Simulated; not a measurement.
AlHCl: results and run times by method

AlHCl has 3 atoms, and is taken here as neutral and with spin multiplicity 6, which need not be its ground state. A run at the CCSD(T)/def2-QZVPP level (170 basis functions) needed 92 s, on 4 threads of an Arm Neoverse V1.

Neighbour distances: Al–Cl 2.20 Å, Al–H 1.82 Å. Single points, computed with an electronic-structure code.

Method    Basis                       Energy (hartree)  Correlation energy (hartree)  Wall time  Hardware                                            Notes
PBE       6-31G (28 functions)        −702.42005        –                             1.2 s      1 thread, AMD EPYC 7R13 (Zen 3)                     unrestricted
B97M-V    6-31G (28 functions)        −702.55632        –                             6.0 s      1 thread, AMD EPYC 7R13 (Zen 3)                     unrestricted
r²SCAN    6-31G (28 functions)        −702.69914        –                             2.9 s      1 thread, AMD EPYC 7R13 (Zen 3)                     unrestricted
HF        6-31G (28 functions)        −701.59055        –                             0.42 s     1 thread, AMD EPYC 7R13 (Zen 3)                     unrestricted
B3LYP     6-31G (28 functions)        −702.77390        –                             1.2 s      1 thread, AMD EPYC 7R13 (Zen 3)                     unrestricted
PBE0      6-31G (28 functions)        −702.48540        –                             1.3 s      1 thread, AMD EPYC 7R13 (Zen 3)                     unrestricted
ωB97M-V   6-31G (28 functions)        −702.68341        –                             9.0 s      1 thread, AMD EPYC 7R13 (Zen 3)                     unrestricted
B2PLYP    6-31G (28 functions)        −702.43923        –                             1.2 s      1 thread, AMD EPYC 7R13 (Zen 3)                     10 frozen orbitals; unrestricted
RPA@PBE   6-31G (28 functions)        −701.67390        −0.09892                      2.2 s      1 thread, AMD EPYC 7R13 (Zen 3)                     10 frozen orbitals; unrestricted
CCSD(T)   6-31G (28 functions)        −701.63400        −0.04345                      1.4 s      1 thread, AMD EPYC 7R13 (Zen 3)                     10 frozen orbitals; unrestricted
CCSD(T)   def2-QZVPP (170 functions)  −701.95535        −0.25164                      92 s       4 threads, Arm Neoverse V1                          10 frozen orbitals; unrestricted
CCSDT(Q)  6-31G (28 functions)        −701.63422        −0.04365                      4.0 s      1 thread, AMD EPYC 7R13 (Zen 3)                     10 frozen orbitals; unrestricted
CCSDTQ    6-31G (28 functions)        −701.63422        −0.04364                      44 s       1 × NVIDIA H100 + 2 threads, AMD EPYC 7R13 (Zen 3)  10 frozen orbitals; unrestricted
full CI   6-31G (28 functions)        −701.63419        –                             25 s       1 × NVIDIA H100 + 2 threads, AMD EPYC 7R13 (Zen 3)  10 frozen orbitals; restricted open-shell

No ratio to PBE/6-31G is drawn for the higher levels, because of different hardware or settings or searches for a lower state. CCSDTQ/6-31G lies 0.22 millihartree below CCSD(T)/6-31G.

The CCSD(T)/def2-QZVPP run was launched with:
    dft run in.yaml --threads 4 --pin off --events-out ev --progress --plain --max-ram 9574MiB

Times are wall-clock times, each measured once on a shared host, where other jobs can slow it. Other jobs may have used the GPU too. The program was a development build of December 2026, and later builds may differ in speed. Unless noted, its times include a search for a lower state from other starts. The results hold for the settings shown, and need not be converged.
